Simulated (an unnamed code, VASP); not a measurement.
Na33Cl31: results and run times by method

The system is a supercell of composition Na33Cl31. A run at the HSE06 level (64 atoms, 1×1×1 shifted k mesh) finished in 25 s in the unnamed code, on one NVIDIA GB300 GPU and 8 threads of an Arm Neoverse V2.

Cell: 64 atoms, edges of 11.200 Å, angles of 90°, 21.95 Å³ per atom. Single point with forces, populations and analysis of states, computed with the unnamed code. Settings: plane waves to 420 eV with PAW; a 1×1×1 shifted k mesh; no spin polarisation; symmetry off. HSE06 took 25 s on one NVIDIA GB300 GPU and 8 threads of an Arm Neoverse V2. Result: gap 2.34 eV, largest force 0.026 eV/Å.

The cell is the same as above. Single point with forces and stress, run with VASP 6.6.1. Settings: plane waves to 400 eV with PAW (Cl, Na_pv); a 1×1×1 shifted k mesh; no spin polarisation; symmetry off; PBEsol with 1 MPI rank on an Intel Xeon (Emerald Rapids). Result: gap 1.70 eV, pressure 0.5 GPa, largest force 0.016 eV/Å.

The HSE06 run was launched with:
    dft run in.yaml --threads 8 --pin off --max-ram 118750MiB --runs-dir r --events-out ev --progress --plain --backend cuda --devices 0,

Each time is the wall time of a single run on a host shared with other jobs, which makes it rough. Other jobs may have used the GPU too. The times of the unnamed code are those of a development build of December 2026. Gaps lie between the cell's highest filled and lowest empty level on the k mesh. The results hold for the settings shown, and need not be converged.
